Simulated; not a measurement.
# Timings for C5H4FOS: HF and r²SCAN

C5H4FOS (SMILES Fc1c[o+]cc(S)c1) has 12 atoms, and is taken here with a charge of +1 and with spin multiplicity 1. A run at the r²SCAN-D4/def2-SVP level (136 basis functions) finished in 2.1 s, on 4 threads of an Arm Neoverse V1.

Neighbour distances include: C–S 1.73 Å, C–F 1.31 Å, C–O 1.30 Å, C–C 1.39 to 1.41 Å. Single points, run with an electronic-structure code. Hardware for each run: 4 threads of an Arm Neoverse V1.
- r²SCAN-D4 (def2-SVP, 136 functions; no search from other starts): 2.1 s; energy −765.27138 hartree
- HF (STO-3G, 48 functions): 0.20 s; energy −754.18796 hartree

No ratio is drawn from the two times, since the runs differ in settings.

The r²SCAN-D4/def2-SVP run was launched with `dft run input.yaml --threads 4 --pin off --max-ram 7830MiB --events-out events.jsonl --progress --plain --runs-dir runs`.

Times are wall-clock times, each measured once on a shared host, where other jobs can slow it. The times of the program are those of a development build of December 2026. Unless noted, its times include a search for a lower state from other starts. Results belong to these settings; their convergence is not shown here.
